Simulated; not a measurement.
The cost of calculations on CH3AlFN

CH3AlFN (SMILES N=[CH][AlH][F]) has 7 atoms, and is taken here as neutral and with spin multiplicity 1. A run at the CCSD(T)/def2-TZVPP level (177 basis functions) finished in 69 s, on 2 threads of an Intel Xeon at 2.5 GHz. Every run below took under five minutes.

Neighbour distances include: Al–F 1.65 Å, Al–C 1.97 Å, C–N 1.28 Å, Al–H 1.58 Å. Single points, computed with an electronic-structure code. Each one ran with 2 threads of an Intel Xeon at 2.5 GHz.

Method      Basis                       Energy (hartree)  Correlation energy (hartree)  HOMO–LUMO gap (eV)  Dipole (D)  Wall time  Notes
LDA         def2-TZVPP (177 functions)  −434.55433        –                             2.55                –           2.4 s
revPBE-D4   def2-TZVPP (177 functions)  −436.96074        –                             2.76                –           2.9 s
B97M-V      def2-TZVPP (177 functions)  −436.96261        –                             3.28                –           9.6 s
r²SCAN-D4   def2-TZVPP (177 functions)  −436.94039        –                             3.15                1.83        6.0 s      also forces
HSE06-D4    def2-TZVPP (177 functions)  −436.72600        –                             4.20                –           4.4 s
PBE0-D4     def2-TZVPP (177 functions)  −436.74133        –                             4.98                –           4.2 s
r²SCAN0-D4  def2-TZVPP (177 functions)  −436.90765        –                             5.27                –           7.0 s
PBE-QIDH    def2-TZVPP (177 functions)  −436.62383        –                             –                   –           14 s       8 frozen orbitals
MP2         def2-QZVPP (331 functions)  −436.31269        −0.74127                      –                   –           39 s       8 frozen orbitals
RPA@PBE     def2-TZVPP (177 functions)  −436.60238        −1.09511                      –                   –           7.5 s      8 frozen orbitals
CCSD(T)     def2-TZVPP (177 functions)  −436.28937        −0.73461                      –                   –           69 s       8 frozen orbitals

On like hardware and at like settings, PBE-QIDH/def2-TZVPP took about 5.7 times as long as LDA/def2-TZVPP, RPA@PBE/def2-TZVPP about 3.2 times and CCSD(T)/def2-TZVPP about 29 times. No ratio to LDA/def2-TZVPP is drawn for r²SCAN-D4/def2-TZVPP or MP2/def2-QZVPP, since the runs differ in settings.

The CCSD(T)/def2-TZVPP run was launched with:
    dft run in.yaml --threads 2 --pin off --events-out ev --progress --plain --max-ram 4352MiB

Each time is the wall time of a single run on a host shared with other jobs, which makes it rough. The program was a development build of December 2026, and later builds may differ in speed. Unless noted, its times include a search for a lower state from other starts. Results belong to these settings; their convergence is not shown here.
